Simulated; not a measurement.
# Timings for ScNi4Cd: PBE and r²SCAN

The system is a crystal of composition ScNi4Cd. A run at the r²SCAN level (6 atoms, 8×8×8 k mesh) needed 55 s, on 2 threads of an Arm Neoverse N1. Every run below took under a minute.

Cell: 6 atoms, space group F-43m, edges of 4.823 Å, angles of 60°, 13.22 Å³ per atom. Single points with forces and stress, run with an electronic-structure code. Settings: no spin polarisation.
- PBE (plane waves to 420 eV with PAW; 4×4×4 mesh): 1.9 s on 1 thread of an Intel Xeon 6975P-C (Granite Rapids); no gap, pressure 4.5 GPa, largest force 0.075 eV/Å
- r²SCAN (plane waves to 500 eV with PAW; 8×8×8 mesh; also Bader charges and fields on a grid): 55 s on 2 threads of an Arm Neoverse N1; no gap, pressure −0.6 GPa, largest force 0.023 eV/Å

No ratio is drawn from the two times, since the runs differ in hardware and settings.

The r²SCAN run was launched with `dft run input.yaml --threads 2 --pin off --max-ram 4096MiB --backend cpu --events-out ev --progress --plain --runs-dir out`.

Times are wall-clock times, each measured once on a shared host, where other jobs can slow it. The times of the program are those of a development build of December 2026. Results belong to these settings; their convergence is not shown here.
